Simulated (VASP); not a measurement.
# Li3Os at 2 levels of theory: results, times and hardware

The system is a crystal of composition Li3Os. A relaxation of cell and atoms at the r²SCAN level (4 atoms, 12×12×12 k mesh) needed 6.8 min in VASP, with 1 MPI rank on an Intel Xeon 6975P-C (Granite Rapids).

Starting cell: 4 atoms, space group Pm-3m, edges of 3.648 Å, angles of 90°, 12.14 Å³ per atom. Relaxations of cell and atoms, run with VASP 6.6.1. Settings: plane waves to 600 eV with PAW (Li_sv, Os); a 12×12×12 k mesh; no spin polarisation.

| Method | Relaxed volume (Å³/atom) | Gap (eV) | Wall time | Hardware |
| --- | --- | --- | --- | --- |
| PBE | 12.99 | none | 4.1 min | 1 MPI rank, Intel Xeon Platinum 8375C (Ice Lake) |
| r²SCAN | 12.83 | none | 6.8 min | 1 MPI rank, Intel Xeon 6975P-C (Granite Rapids) |

No ratio is drawn from the two times, since the runs differ in hardware and settings. The cell relaxes to 12.83 Å³ per atom with r²SCAN, against 12.99 with PBE. The time of r²SCAN includes a first step with PBE, which took 19 s.

Each step of the r²SCAN run was launched with `mpirun -np 1 vasp_std > vasp.out`.

Each time is the wall time of a single run on a shared host, where other jobs can slow it. The results hold for the settings shown, and need not be converged.
